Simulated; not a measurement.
# The cost of calculations on Al2H2Br2Cl2

Al2H2Br2Cl2 (SMILES [Cl][AlH-]1[Cl+][AlH-]([Br])[Br+]1) has 8 atoms, and is taken here as neutral and with spin multiplicity 3, which need not be its ground state. A run at the PBE0/def2-SVPD level (200 basis functions) took 1.8 min, on 2 threads of an Arm Neoverse V2. Every run below took under five minutes.

Neighbour distances: Al–Br 2.25 to 2.46 Å, Al–Cl 2.10 to 2.31 Å, Al–H 1.57 Å. Single point, run with an electronic-structure code. Settings: def2-SVPD (200 functions); unrestricted. PBE0 took 1.8 min on 2 threads of an Arm Neoverse V2. Result: energy −6552.66950 hartree.

Another geometry was used too. Neighbour distances: Al–Br 2.24 to 2.49 Å, Al–Cl 2.02 to 2.20 Å, Al–H 1.52 Å. Single point, computed with an electronic-structure code. Settings: def2-SVP (146 functions); unrestricted; no search from other starts. r²SCAN-D4 took 14 s on 2 threads of an Arm Neoverse V2. Result: energy −6553.65089 hartree.

The PBE0/def2-SVPD run was launched with `dft run input.yaml --threads 2 --pin off --max-ram 6090MiB --events-out events.jsonl --progress --plain --runs-dir runs`.

Times are wall-clock times, each measured once on a shared host, where other jobs can slow it. The program was a development build of December 2026, and later builds may differ in speed. Unless noted, its times include a search for a lower state from other starts. The results hold for the settings shown, and need not be converged.
